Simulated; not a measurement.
# How long does CCSD(T) take for C3H9NSSi2?

C3H9NSSi2 (SMILES CS[SiH]([SiH3])CC#N) has 16 atoms, and is taken here as neutral and with spin multiplicity 1. A run at the CCSD(T)/def2-SVP level (155 basis functions) took 28 s, on 4 threads of an Arm Neoverse V2.

Neighbour distances include: Si–S 2.15 Å, Si–Si 2.36 Å, C–S 1.84 Å, Si–C 1.93 Å. Single points, computed with an electronic-structure code. Each one ran with 4 threads of an Arm Neoverse V2.
- MP2 (def2-TZVPP, 376 functions; 19 frozen orbitals): 11 s; energy −1149.91957 hartree, correlation energy −1.10866 hartree
- CCSD(T) (def2-SVP, 155 functions; 19 frozen orbitals): 28 s; energy −1149.27583 hartree, correlation energy −1.00571 hartree

No ratio is drawn from the two times, since the runs differ in settings.

Another geometry was used too. Neighbour distances include: Si–S 2.16 Å, Si–Si 2.33 Å, C–S 1.81 Å, Si–C 1.92 Å. Single point, run with an electronic-structure code. Settings: def2-SVP (155 functions); no search from other starts. r²SCAN-D4 took 2.0 s on 4 threads of an Arm Neoverse V2. Result: energy −1151.04996 hartree.

The CCSD(T)/def2-SVP run was launched with `dft run input.yaml --threads 4 --pin off --max-ram 7830MiB --events-out events.jsonl --progress --plain --runs-dir runs`.

Times are wall-clock times, each measured once on a host shared with other jobs, which makes it rough. The program was a development build of December 2026, and later builds may differ in speed. Unless noted, its times include a search for a lower state from other starts. The results hold for the settings shown, and need not be converged.
